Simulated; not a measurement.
# BNH7O2F: results and run times by method

BNH7O2F has 12 atoms, and is taken here as neutral and with spin multiplicity 1. A run at the CCSD(T)/def2-TZVPP level (253 basis functions) took 2.1 min, on 8 threads of an Arm Neoverse V1. Every run below took under five minutes.

Neighbour distances: B–O 1.39 Å, B–N 1.54 Å, O–H 0.96 Å, N–H 1.01 to 1.15 Å. No bond of normal length joins BNH5O2, H, H and F, which come within 0.89 Å. The geometry comes from a search for a transition state. Single points, run with an electronic-structure code. Hardware for each run: 8 threads of an Arm Neoverse V1.

| Method | Basis | Energy (hartree) | Correlation energy (hartree) | HOMO–LUMO gap (eV) | Wall time | Notes |
| --- | --- | --- | --- | --- | --- | --- |
| BLYP-D4 | def2-TZVPP (253 functions) | −334.28868 | – | – | 1.3 s |  |
| PBE-D4 | def2-TZVPP (253 functions) | −333.98749 | – | – | 1.3 s |  |
| B97M-V | def2-TZVPP (253 functions) | −334.25533 | – | – | 4.8 s |  |
| r²SCAN-D4 | def2-TZVPP (253 functions) | −334.18521 | – | – | 2.3 s |  |
| HF | STO-3G (32 functions) | −327.84626 | – | – | 0.10 s |  |
| B3LYP-D4 | def2-TZVPP (253 functions) | −334.36676 | – | – | 1.4 s |  |
| PBE0-D4 | def2-TZVPP (253 functions) | −333.99133 | – | 8.27 | 1.5 s |  |
| ωB97M-V | def2-TZVPP (253 functions) | −334.22325 | – | – | 4.5 s |  |
| B2PLYP | def2-TZVPP (253 functions) | −334.11961 | – | – | 3.2 s | 5 frozen orbitals |
| MP2 | def2-QZVPP (495 functions) | −333.80904 | −1.21620 | – | 15 s | 5 frozen orbitals |
| RPA@PBE | def2-TZVPP (253 functions) | −334.25902 | −1.74609 | – | 3.5 s | 5 frozen orbitals |
| CCSD(T) | def2-TZVPP (253 functions) | −333.76262 | −1.18564 | – | 2.1 min | 5 frozen orbitals |

On like hardware and at like settings, B2PLYP/def2-TZVPP took about 2.5 times as long as PBE-D4/def2-TZVPP, RPA@PBE/def2-TZVPP about 2.7 times and CCSD(T)/def2-TZVPP about 98 times. No ratio to PBE-D4/def2-TZVPP is drawn for MP2/def2-QZVPP, since the runs differ in settings.

The CCSD(T)/def2-TZVPP run was launched with `dft run in.yaml --threads 8 --pin off --events-out ev --progress --plain --max-ram 19148MiB`.

Each time is the wall time of a single run on a host shared with other jobs, which makes it rough. The times of the program are those of a development build of December 2026. Unless noted, its times include a search for a lower state from other starts. Results belong to these settings; their convergence is not shown here.
